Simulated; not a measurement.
# Timings for AlSiPH4O: LDA, CCSD(T) and more

AlSiPH4O has 8 atoms, and is taken here as neutral and with spin multiplicity 1. A run at the CCSD(T)/def2-TZVPP level (213 basis functions) took 69 s, on 2 threads of an Arm Neoverse V1. Every run below took under five minutes.

Neighbour distances include: Si–P 2.27 Å, Al–P 2.37 Å, Al–Si 2.35 Å, P–O 1.90 Å. Single points, run with an electronic-structure code. Each one ran with 2 threads of an Arm Neoverse V1.

| Method | Basis | Energy (hartree) | Correlation energy (hartree) | HOMO–LUMO gap (eV) | Dipole (D) | Wall time | Notes |
| --- | --- | --- | --- | --- | --- | --- | --- |
| LDA | def2-TZVPP (213 functions) | −946.94211 | – | 2.34 | – | 1.8 s |  |
| revPBE-D4 | def2-TZVPP (213 functions) | −950.78256 | – | 2.45 | – | 3.0 s |  |
| B97M-V | def2-TZVPP (213 functions) | −950.72623 | – | 2.83 | – | 13 s |  |
| r²SCAN-D4 | def2-TZVPP (213 functions) | −950.84782 | – | 2.77 | 1.92 | 7.5 s | also forces |
| HSE06-D4 | def2-TZVPP (213 functions) | −950.49911 | – | 3.48 | – | 4.7 s |  |
| PBE0-D4 | def2-TZVPP (213 functions) | −950.52240 | – | 4.24 | – | 4.2 s |  |
| r²SCAN0-D4 | def2-TZVPP (213 functions) | −950.82023 | – | 4.45 | – | 8.0 s |  |
| PBE-QIDH | def2-TZVPP (213 functions) | −950.24008 | – | – | – | 8.0 s | 16 frozen orbitals |
| MP2 | def2-QZVPP (387 functions) | −949.49035 | −0.63521 | – | – | 23 s | 16 frozen orbitals |
| RPA@PBE | def2-TZVPP (213 functions) | −949.78243 | −1.01825 | – | – | 6.5 s | 16 frozen orbitals |
| CCSD(T) | def2-TZVPP (213 functions) | −949.48591 | −0.65959 | – | – | 69 s | 16 frozen orbitals |

On like hardware and at like settings, PBE-QIDH/def2-TZVPP took about 4.5 times as long as LDA/def2-TZVPP, RPA@PBE/def2-TZVPP about 3.6 times and CCSD(T)/def2-TZVPP about 38 times. No ratio to LDA/def2-TZVPP is drawn for r²SCAN-D4/def2-TZVPP or MP2/def2-QZVPP, since the runs differ in settings.

The CCSD(T)/def2-TZVPP run was launched with `dft run in.yaml --threads 2 --pin off --events-out ev --progress --plain --max-ram 4352MiB`.

Each time is the wall time of a single run on a host shared with other jobs, which makes it rough. The program was a development build of December 2026, and later builds may differ in speed. Unless noted, its times include a search for a lower state from other starts. The results hold for the settings shown, and need not be converged.
